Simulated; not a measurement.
# How long does r²SCAN take for Rh2CuSn?

The system is a crystal of composition Rh2CuSn. A relaxation of cell and atoms at the r²SCAN level (4 atoms, 14×14×14 k mesh) needed 3.2 min, on 1 thread of an Arm Neoverse V1.

Starting cell: 4 atoms, space group Fm-3m, edges of 4.396 Å, angles of 60°, 15.02 Å³ per atom. Relaxations of cell and atoms, run with an electronic-structure code. Settings: a 14×14×14 k mesh; no spin polarisation.
- PBE (plane waves to 420 eV with PAW): 43 s on 1 thread of an Arm Neoverse V2; relaxed volume 15.01 Å³/atom, no gap
- r²SCAN (plane waves to 500 eV with PAW): 3.2 min on 1 thread of an Arm Neoverse V1; relaxed volume 14.57 Å³/atom, no gap

No ratio is drawn from the two times, since the runs differ in hardware and settings.

The r²SCAN run was launched with `dft run input.yaml --threads 1 --pin off --max-ram 2560MiB --backend cpu --events-out ev --progress --plain --runs-dir out`.

Each time is the wall time of a single run on a host shared with other jobs, which makes it rough. The program was a development build of December 2026, and later builds may differ in speed. The results hold for the settings shown, and need not be converged.
